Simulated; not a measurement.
How long does CCSDT(Q) take for MoH4?

MoH4 has 5 atoms, and is taken here as neutral and with spin multiplicity 7, which need not be its ground state. A run at the CCSDT(Q)/def2-SVP level (51 basis functions) needed 84 s, on 1 thread of an Intel Xeon at 2.5 GHz. Every run below took under five minutes.

Neighbour distances: Mo–H 1.85 Å. Single points, run with an electronic-structure code. Settings: def2-SVP (51 functions); unrestricted; core potential. Each one ran with 1 thread of an Intel Xeon at 2.5 GHz.

Method    Energy (hartree)  Correlation energy (hartree)  Wall time  Notes
BLYP      −70.32291         –                             3.5 s
PBE       −70.38680         –                             3.3 s
r²SCAN    −70.42530         –                             6.0 s
HF        −69.72912         –                             2.5 s
B3LYP     −70.40374         –                             4.0 s
PBE0      −70.37106         –                             7.0 s
ωB97M-V   −70.26442         –                             13 s
B2PLYP    −70.17332         –                             7.0 s      4 frozen orbitals
RPA@PBE   −69.98190         −0.26494                      7.0 s      4 frozen orbitals
CCSD(T)   −69.88287         −0.15375                      18 s       4 frozen orbitals
CCSDT(Q)  −69.88343         −0.15431                      84 s       4 frozen orbitals

No ratio to PBE is drawn for the higher levels, because of searches for a lower state. CCSDT(Q) lies 0.56 millihartree below CCSD(T). A busy host probably lengthened the runs of HF and CCSD(T).

The CCSDT(Q) run was launched with:
    dft run in.yaml --threads 1 --pin off --events-out ev --progress --plain --max-ram 2393MiB

Each time is the wall time of a single run on a host shared with other jobs, which makes it rough. The times of the program are those of a development build of December 2026. Unless noted, its times include a search for a lower state from other starts. The results hold for the settings shown, and need not be converged.
